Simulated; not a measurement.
# The cost of calculations on C2H3GaOZn

C2H3GaOZn has 8 atoms, and is taken here as neutral and with spin multiplicity 1. A run at the CCSD(T)/def2-SVP level (120 basis functions) finished in 51 s, on 2 threads of an Intel Xeon at 2.5 GHz (Skylake/Cascade Lake). Every run below took under a minute.

Neighbour distances include: Zn–Ga 2.77 Å, Ga–O 1.90 Å, C–O 1.31 Å, C–C 1.36 Å. Single points, computed with an electronic-structure code. Hardware for each run: 2 threads of an Intel Xeon at 2.5 GHz (Skylake/Cascade Lake).

| Method | Basis | Energy (hartree) | Correlation energy (hartree) | HOMO–LUMO gap (eV) | Dipole (D) | Wall time | Notes |
| --- | --- | --- | --- | --- | --- | --- | --- |
| PBE0 | def2-TZVPD (246 functions) | −3856.87957 | – | 3.99 | 0.89 | 35 s | also forces |
| MP2 | def2-TZVPP (247 functions) | −3855.05060 | −1.60021 | – | – | 32 s | 17 frozen orbitals |
| CCSD(T) | def2-SVP (120 functions) | −3853.82635 | −1.04752 | – | – | 51 s | 17 frozen orbitals |

No ratio to PBE0/def2-TZVPD is drawn for MP2/def2-TZVPP or CCSD(T)/def2-SVP, since the runs differ in settings.

Another geometry was used too. Neighbour distances include: Zn–Ga 2.82 Å, Ga–O 1.79 Å, C–O 1.34 Å, C–C 1.32 Å. Single point, run with an electronic-structure code. Settings: def2-SVP (120 functions); no search from other starts. r²SCAN-D4 took 4.2 s on 2 threads of an Intel Xeon at 2.5 GHz (Skylake/Cascade Lake). Result: energy −3856.75558 hartree.

The CCSD(T)/def2-SVP run was launched with `dft run input.yaml --threads 2 --pin off --max-ram 4350MiB --events-out events.jsonl --progress --plain --runs-dir runs`.

Times are wall-clock times, each measured once on a host shared with other jobs, which makes it rough. The program was a development build of December 2026, and later builds may differ in speed. Unless noted, its times include a search for a lower state from other starts. Results belong to these settings; their convergence is not shown here.
